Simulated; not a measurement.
# Li: results and run times by method

The system is a crystal of composition Li. A run at the r²SCAN level (8 atoms, 8×8×8 k mesh) needed 2.2 min, on 4 threads of an Arm Neoverse V1. Every run below took under five minutes.

Cell: 8 atoms, space group Pm-3n, edges of 5.453 Å, angles of 90°, 20.27 Å³ per atom. Single points with forces and stress, computed with an electronic-structure code. Settings: no spin polarisation. Hardware for each run: 4 threads of an Arm Neoverse V1.

| Method | Basis | k mesh | Gap (eV) | Pressure (GPa) | Wall time | Notes |
| --- | --- | --- | --- | --- | --- | --- |
| PBE | PAW, 420 eV | 4×4×4 | none | 0.1 | 1.2 s |  |
| r²SCAN | PAW, 500 eV | 8×8×8 | none | 0.5 | 2.2 min | also bands on a path, DOS, Bader charges, populations and fields on a grid |

No cost ratio is given, since the runs differ in settings.

The r²SCAN run was launched with `dft run input.yaml --threads 4 --pin off --max-ram 8192MiB --backend cpu --events-out ev --progress --plain --runs-dir out`.

Each time is the wall time of a single run on a host shared with other jobs, which makes it rough. The times of the program are those of a development build of December 2026. The results hold for the settings shown, and need not be converged.
